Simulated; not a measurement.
# What HF and r²SCAN cost for GeSiNH5F

GeSiNH5F (SMILES [NH3+][SiH2][Ge][F]) has 9 atoms, and is taken here with a charge of +1 and with spin multiplicity 1. A run at the r²SCAN-D4/def2-SVP level (103 basis functions) needed 1.2 s, on 2 threads of an Intel Xeon Platinum 8488C (Sapphire Rapids).

Neighbour distances include: Ge–Si 2.58 Å, Ge–F 1.82 Å, Si–N 1.99 Å, Si–H 1.48 Å. Single points, computed with an electronic-structure code. Each run used 2 threads of an Intel Xeon Platinum 8488C (Sapphire Rapids).
- r²SCAN-D4 (def2-SVP, 103 functions; no search from other starts): 1.2 s; energy −2523.30482 hartree, HOMO–LUMO gap 2.58 eV
- HF (STO-3G, 42 functions): 0.24 s; energy −2491.89494 hartree

No cost ratio is given, since the runs differ in settings.

The r²SCAN-D4/def2-SVP run was launched with `dft run input.yaml --threads 2 --pin off --max-ram 4350MiB --events-out events.jsonl --progress --plain --runs-dir runs`.

Each time is the wall time of a single run on a host shared with other jobs, which makes it rough. The times of the program are those of a development build of December 2026. Unless noted, its times include a search for a lower state from other starts. The results hold for the settings shown, and need not be converged.
